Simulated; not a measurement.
# BSnSiH6Cl: results and run times by method

BSnSiH6Cl has 10 atoms, and is taken here as neutral and with spin multiplicity 1. A run at the CCSD(T)/def2-SVP level (106 basis functions) needed 10 s, on 2 threads of an AMD EPYC 7R43 (Zen 3). Every run below took under a minute.

Neighbour distances include: Sn–Cl 2.70 Å, Sn–Si 3.12 Å, B–Sn 2.24 Å, Si–Cl 2.26 Å. Single points, computed with an electronic-structure code. Settings: core potential. Each one ran with 2 threads of an AMD EPYC 7R43 (Zen 3).
- MP2 (def2-TZVPP, 249 functions; 15 frozen orbitals): 11 s; energy −990.76423 hartree, correlation energy −0.77032 hartree
- CCSD(T) (def2-SVP, 106 functions; 15 frozen orbitals): 10 s; energy −990.22237 hartree, correlation energy −0.52368 hartree

No cost ratio is given, since the runs differ in settings.

The CCSD(T)/def2-SVP run was launched with `dft run input.yaml --threads 2 --pin off --max-ram 4350MiB --events-out events.jsonl --progress --plain --runs-dir runs`.

Times are wall-clock times, each measured once on a shared host, where other jobs can slow it. The program was a development build of December 2026, and later builds may differ in speed. Unless noted, its times include a search for a lower state from other starts. The results hold for the settings shown, and need not be converged.
